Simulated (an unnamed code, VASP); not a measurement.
# The cost of calculations on RbK2F3

The system is a crystal of composition RbK2F3. A relaxation of cell and atoms at the r²SCAN+rVV10 level (6 atoms, 6×6×6 k mesh) finished in 1.8 min in the unnamed code, on 2 threads of an AMD EPYC 7R13 (Zen 3).

Starting cell: 6 atoms, space group Imm2, edges of 7.293 Å, angles of 146.4°, 59.9° and 132°, 26.34 Å³ per atom. Relaxation of cell and atoms, computed with the unnamed code. Settings: plane waves to 500 eV with PAW; a 6×6×6 k mesh; no spin polarisation. r²SCAN+rVV10 took 1.8 min on 2 threads of an AMD EPYC 7R13 (Zen 3). Result: relaxed volume 26.24 Å³/atom, gap 5.47 eV.

The cell is the same as at the start above. Single point with forces and stress, computed with VASP 6.6.1. Settings: plane waves to 600 eV with PAW (F, K_sv, Rb_sv); a 6×6×6 k mesh; no spin polarisation; PBEsol, with 1 MPI rank on an Intel Xeon. Result: gap 5.06 eV, pressure 0.0 GPa, largest force 0.005 eV/Å.

The r²SCAN+rVV10 run was launched with `dft run input.yaml --threads 2 --pin off --max-ram 29491MiB --backend cpu --events-out ev --progress --plain --runs-dir out`.

Times are wall-clock times, each measured once on a host shared with other jobs, which makes it rough. The unnamed code was a development build of December 2026, and later builds may differ in speed. Gaps are read on the k mesh, which can miss the band edges. Results belong to these settings; their convergence is not shown here.
